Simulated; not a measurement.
What PBE and G₀W₀@PBE cost for BaI2

The system is a crystal of composition BaI2. A run at the G₀W₀@PBE level (3 atoms, 4×4×4 k mesh) took 6.1 min, on 2 threads of an Arm Neoverse V1. Every run below took under ten minutes.

Cell: 3 atoms, space group R3m, edges of 7.903 Å, angles of 35.6°, 49.73 Å³ per atom. Single points, run with an electronic-structure code. Settings: no spin polarisation.

Method    Basis        k mesh  Gap (eV)  Pressure (GPa)  Largest force (eV/Å)  Wall time  Hardware                    Notes
PBE       PAW, 420 eV  6×6×6   3.00      0.7             0.047                 7.5 s      2 threads, Arm Neoverse V1  also forces, stress and bands on a path
r²SCAN    PAW, 500 eV  4×4×4   3.32      0.6             0.011                 8.3 s      4 threads, Arm Neoverse N1  also forces, stress and fields on a grid
HSE06     PAW, 420 eV  4×4×4   3.88      0.5             0.105                 88 s       4 threads, Arm Neoverse V2  also forces, stress, bands on a path and fields on a grid
G₀W₀@PBE  PAW, 420 eV  4×4×4   4.60      –               –                     6.1 min    2 threads, Arm Neoverse V1  242 empty bands; screening to 80 eV; contour deformation

No ratio to PBE is drawn for r²SCAN, HSE06 or G₀W₀@PBE, since the runs differ in hardware or settings. The 4.60 eV of G₀W₀@PBE is a quasiparticle gap; its starting point has 3.00 eV.

The G₀W₀@PBE run was launched with:
    dft run input.yaml --threads 2 --pin off --max-ram 3686MiB --backend cpu --events-out ev --progress --plain --runs-dir out

Each time is the wall time of a single run on a host shared with other jobs, which makes it rough. The times of the program are those of a development build of December 2026. Gaps are read on the k mesh, which can miss the band edges. The results hold for the settings shown, and need not be converged.
